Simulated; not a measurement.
# Cu2O2: results and run times by method

Cu2O2 has 4 atoms, and is taken here with a charge of +1 and with spin multiplicity 2. A run at the CCSD(T)/def2-TZVP level (152 basis functions) took 66 s, on 4 threads of an Intel Xeon Platinum 8488C (Sapphire Rapids), building on an earlier run.

Neighbour distances: Cu–O 1.94 Å, O–O 1.54 Å. Single points, computed with an electronic-structure code. Settings: def2-TZVP (152 functions); unrestricted; no search from other starts; started from an earlier run. Each one ran with 4 threads of an Intel Xeon Platinum 8488C (Sapphire Rapids).

| Method | Energy (hartree) | Correlation energy (hartree) | Wall time | Notes |
| --- | --- | --- | --- | --- |
| PBE-D4 | −3430.54599 | – | 2.0 s | also forces |
| revPBE-D4 | −3430.94637 | – | 1.9 s |  |
| r²SCAN-D4 | −3431.08014 | – | 3.5 s |  |
| PBE0-D4 | −3430.52199 | – | 7.0 s |  |
| r²SCAN0-D4 | −3430.93816 | – | 6.0 s |  |
| CCSD(T) | −3428.51539 | −1.21366 | 66 s | 20 frozen orbitals |

No ratio to PBE-D4 is drawn for the higher levels, since the runs differ in settings. ⟨S²⟩ of the unrestricted determinant reaches 0.97, against 0.75 for a pure spin state. The T1 diagnostic reaches 0.063, so coupled cluster is less dependable here than usual.

The CCSD(T) run was launched with `dft run in.yaml --threads 4 --pin off --events-out ev --progress --plain --max-ram 3916MiB`.

Each time is the wall time of a single run on a shared host, where other jobs can slow it. The times of the program are those of a development build of December 2026. The results hold for the settings shown, and need not be converged.
